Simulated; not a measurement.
What PBE and CCSD(T) cost for BH2SOF

BH2SOF has 6 atoms, and is taken here as neutral and with spin multiplicity 1. A run at the CCSD(T)/def2-TZVPP level (163 basis functions) took 28 s, on 2 threads of an Arm Neoverse V2.

Neighbour distances include: B–S 1.82 Å, B–F 1.33 Å, B–O 1.35 Å, S–H 1.34 Å. Single points, run with an electronic-structure code. Each run used 2 threads of an Arm Neoverse V2.

Method     Basis                       Energy (hartree)  Correlation energy (hartree)  HOMO–LUMO gap (eV)  Wall time  Notes
BLYP-D4    def2-TZVPP (163 functions)  −599.53539        –                             –                   1.3 s
PBE-D4     def2-TZVPP (163 functions)  −599.17722        –                             –                   1.3 s
B97M-V     def2-TZVPP (163 functions)  −599.41194        –                             –                   4.8 s
r²SCAN-D4  def2-TZVPP (163 functions)  −599.44136        –                             –                   2.6 s
HF         STO-3G (26 functions)       −590.72486        –                             –                   0.10 s
B3LYP-D4   def2-TZVPP (163 functions)  −599.58876        –                             –                   1.6 s
PBE0-D4    def2-TZVPP (163 functions)  −599.21415        –                             8.04                1.6 s
ωB97M-V    def2-TZVPP (163 functions)  −599.48344        –                             –                   6.0 s
PBE-QIDH   def2-TZVPP (163 functions)  −599.10184        –                             –                   3.1 s      8 frozen orbitals
MP2        def2-QZVPP (301 functions)  −598.78084        −0.82447                      –                   8.5 s      8 frozen orbitals
RPA@PBE    def2-TZVPP (163 functions)  −599.07510        −1.18676                      –                   2.9 s      8 frozen orbitals
CCSD(T)    def2-TZVPP (163 functions)  −598.74562        −0.80957                      –                   28 s       8 frozen orbitals

With matching settings and hardware, PBE-QIDH/def2-TZVPP took about 2.4 times as long as PBE-D4/def2-TZVPP, RPA@PBE/def2-TZVPP about 2.2 times and CCSD(T)/def2-TZVPP about 21 times. No ratio to PBE-D4/def2-TZVPP is drawn for MP2/def2-QZVPP, since the runs differ in settings.

The CCSD(T)/def2-TZVPP run was launched with:
    dft run in.yaml --threads 2 --pin off --events-out ev --progress --plain --max-ram 4352MiB

Times are wall-clock times, each measured once on a host shared with other jobs, which makes it rough. The program was a development build of December 2026, and later builds may differ in speed. Unless noted, its times include a search for a lower state from other starts. The results hold for the settings shown, and need not be converged.
